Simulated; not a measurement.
# C2H4NSi at 6 levels of theory: results, times and hardware

C2H4NSi has 8 atoms, and is taken here with a charge of +1 and with spin multiplicity 1. A run at the CCSD(T)/def2-TZVPP level (191 basis functions) needed 47 s, on 2 threads of an Arm Neoverse V1. Every run below took under a minute.

Neighbour distances include: Si–N 1.76 Å, Si–C 1.67 Å, C–N 1.27 to 1.44 Å, Si–H 1.47 Å. Single points, computed with an electronic-structure code. Settings: def2-TZVPP (191 functions). Each run used 2 threads of an Arm Neoverse V1.

| Method | Energy (hartree) | Correlation energy (hartree) | HOMO–LUMO gap (eV) | Wall time | Notes |
| --- | --- | --- | --- | --- | --- |
| PBE-D4 | −422.21979 | – | – | 2.2 s |  |
| r²SCAN-D4 | −422.42030 | – | – | 4.3 s |  |
| B3LYP-D4 | −422.55487 | – | – | 3.1 s |  |
| PBE0-D4 | −422.24548 | – | 4.71 | 3.1 s |  |
| ωB97M-V | −422.44659 | – | – | 9.5 s |  |
| CCSD(T) | −421.79461 | −0.67905 | – | 47 s | 8 frozen orbitals |

On like hardware and at like settings, r²SCAN-D4 took about 2.0 times as long as PBE-D4, ωB97M-V about 4.4 times and CCSD(T) about 22 times.

The CCSD(T) run was launched with `dft run in.yaml --threads 2 --pin off --events-out ev --progress --plain --max-ram 4352MiB`.

Each time is the wall time of a single run on a shared host, where other jobs can slow it. The program was a development build of December 2026, and later builds may differ in speed. Unless noted, its times include a search for a lower state from other starts. Results belong to these settings; their convergence is not shown here.
